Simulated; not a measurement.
# C6H9O2 at 3 levels of theory: results, times and hardware

C6H9O2 (SMILES C=CC1CO[C+](C)O1) has 17 atoms, and is taken here with a charge of +1 and with spin multiplicity 1. A run at the CCSD(T)/def2-SVP level (157 basis functions) took 48 s, on 4 threads of an Arm Neoverse V2.

Neighbour distances: C–O 1.28 to 1.52 Å, C–C 1.34 to 1.54 Å, C–H 1.09 to 1.10 Å. Single points, run with an electronic-structure code. Each one ran with 4 threads of an Arm Neoverse V2.
- MP2 (def2-TZVPP, 374 functions; 8 frozen orbitals): 9.9 s; energy −383.48836 hartree, correlation energy −1.41384 hartree
- CCSD(T) (def2-SVP, 157 functions; 8 frozen orbitals): 48 s; energy −382.88936 hartree, correlation energy −1.25701 hartree

No cost ratio is given, since the runs differ in settings.

Another geometry was used too. Neighbour distances: C–O 1.27 to 1.46 Å, C–C 1.32 to 1.55 Å, C–H 1.08 to 1.09 Å. Single point, run with an electronic-structure code. Settings: def2-SVP (157 functions); no search from other starts. r²SCAN-D4 took 1.9 s on 4 threads of an Arm Neoverse V2. Result: energy −383.71915 hartree.

The CCSD(T)/def2-SVP run was launched with `dft run input.yaml --threads 4 --pin off --max-ram 7830MiB --events-out events.jsonl --progress --plain --runs-dir runs`.

Each time is the wall time of a single run on a host shared with other jobs, which makes it rough. The program was a development build of December 2026, and later builds may differ in speed. Unless noted, its times include a search for a lower state from other starts. The results hold for the settings shown, and need not be converged.
